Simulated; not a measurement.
The cost of calculations on Ge36Se35

The system is a supercell of composition Ge36Se35 with a charge of +2 per cell. A run at the HSE06 level (71 atoms, 1×1×1 shifted k mesh) took 46 s, on one NVIDIA H100 GPU and 4 threads of an AMD EPYC 7R13 (Zen 3), building on an earlier run. Every run below took under a minute.

Cell: 71 atoms, edges of 11.219, 11.653 and 13.569 Å, angles of 90°, 24.99 Å³ per atom. Single points with forces, computed with an electronic-structure code. Settings: no spin polarisation. Each run used one NVIDIA H100 GPU and 4 threads of an AMD EPYC 7R13 (Zen 3).

Method  Basis                         k mesh         Gap (eV)  Largest force (eV/Å)  Wall time  Notes
PBE     PAW (an earlier set), 420 eV  2×2×2 shifted  1.11      0.060                 17 s       started from an earlier run; also populations and analysis of states
r²SCAN  PAW (an earlier set), 500 eV  1×1×1 shifted  1.32      0.309                 5.1 s
HSE06   PAW (an earlier set), 420 eV  1×1×1 shifted  1.68      0.278                 46 s       started from an earlier run; also populations and analysis of states

No ratio to PBE is drawn for r²SCAN or HSE06, since the runs differ in settings.

Times are wall-clock times, each measured once on a shared host, where other jobs can slow it. Other jobs may have used the GPU too. The times of the program are those of a development build of December 2026. Gaps lie between the cell's highest filled and lowest empty level on the k mesh. The results hold for the settings shown, and need not be converged.
